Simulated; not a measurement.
# BaSn: results and run times by method

The system is a crystal of composition BaSn. A relaxation of cell and atoms at the r²SCAN level (2 atoms, 4×4×4 k mesh) took 39 s, on 1 thread of an Arm Neoverse V1.

Starting cell: 2 atoms, space group F-43m, edges of 4.867 Å, angles of 60°, 40.77 Å³ per atom. Relaxations of cell and atoms, run with an electronic-structure code. Settings: a 4×4×4 k mesh; no spin polarisation.

| Method | Basis | Relaxed volume (Å³/atom) | Gap (eV) | Wall time | Hardware |
| --- | --- | --- | --- | --- | --- |
| PBE | PAW, 420 eV | 61.76 | none | 11 s | 1 thread, Arm Neoverse V2 |
| r²SCAN | PAW, 500 eV | 61.73 | none | 39 s | 1 thread, Arm Neoverse V1 |

No ratio is drawn from the two times, since the runs differ in hardware and settings.

The r²SCAN run was launched with `dft run input.yaml --threads 1 --pin off --max-ram 3072MiB --backend cpu --events-out ev --progress --plain --runs-dir out`.

Times are wall-clock times, each measured once on a host shared with other jobs, which makes it rough. The times of the program are those of a development build of December 2026. The results hold for the settings shown, and need not be converged.
